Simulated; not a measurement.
What LDA and CCSD(T) cost for Si2H4O2ClF

Si2H4O2ClF (SMILES O[Si](O)(F)[SiH2]Cl) has 10 atoms, and is taken here as neutral and with spin multiplicity 1. A run at the CCSD(T)/def2-TZVPP level (275 basis functions) needed 4.9 min, on 4 threads of an Arm Neoverse V2. Every run below took under ten minutes.

Neighbour distances include: Si–Cl 2.07 Å, Si–Si 2.33 Å, Si–F 1.60 Å, Si–O 1.62 to 1.63 Å. Single points, computed with an electronic-structure code. Hardware for each run: 4 threads of an Arm Neoverse V2.

Method      Basis                       Energy (hartree)  Correlation energy (hartree)  HOMO–LUMO gap (eV)  Dipole (D)  Wall time  Notes
LDA         def2-TZVPP (275 functions)  −1286.74060       –                             5.35                –           1.5 s
revPBE-D4   def2-TZVPP (275 functions)  −1291.98661       –                             5.56                –           2.4 s
B97M-V      def2-TZVPP (275 functions)  −1291.91320       –                             6.06                –           12 s
r²SCAN-D4   def2-TZVPP (275 functions)  −1292.07185       –                             6.11                1.45        6.0 s      also forces
HSE06-D4    def2-TZVPP (275 functions)  −1291.58816       –                             6.88                –           4.1 s
PBE0-D4     def2-TZVPP (275 functions)  −1291.62002       –                             7.65                –           3.9 s
r²SCANh-D4  def2-TZVPP (275 functions)  −1292.05309       –                             6.88                –           7.0 s
B2PLYP      def2-TZVPP (275 functions)  −1291.74828       –                             –                   –           7.0 s      18 frozen orbitals
MP2         def2-QZVPP (501 functions)  −1290.54732       −1.25220                      –                   –           24 s       18 frozen orbitals
RPA@PBE     def2-TZVPP (275 functions)  −1290.99110       −1.82124                      –                   –           6.0 s      18 frozen orbitals
CCSD(T)     def2-TZVPP (275 functions)  −1290.48297       −1.23145                      –                   –           4.9 min    18 frozen orbitals

On like hardware and at like settings, B2PLYP/def2-TZVPP took about 4.7 times as long as LDA/def2-TZVPP, RPA@PBE/def2-TZVPP about 4.0 times and CCSD(T)/def2-TZVPP about 200 times. No ratio to LDA/def2-TZVPP is drawn for r²SCAN-D4/def2-TZVPP or MP2/def2-QZVPP, since the runs differ in settings.

The CCSD(T)/def2-TZVPP run was launched with:
    dft run in.yaml --threads 4 --pin off --events-out ev --progress --plain --max-ram 10444MiB

Each time is the wall time of a single run on a host shared with other jobs, which makes it rough. The times of the program are those of a development build of December 2026. Unless noted, its times include a search for a lower state from other starts. The results hold for the settings shown, and need not be converged.
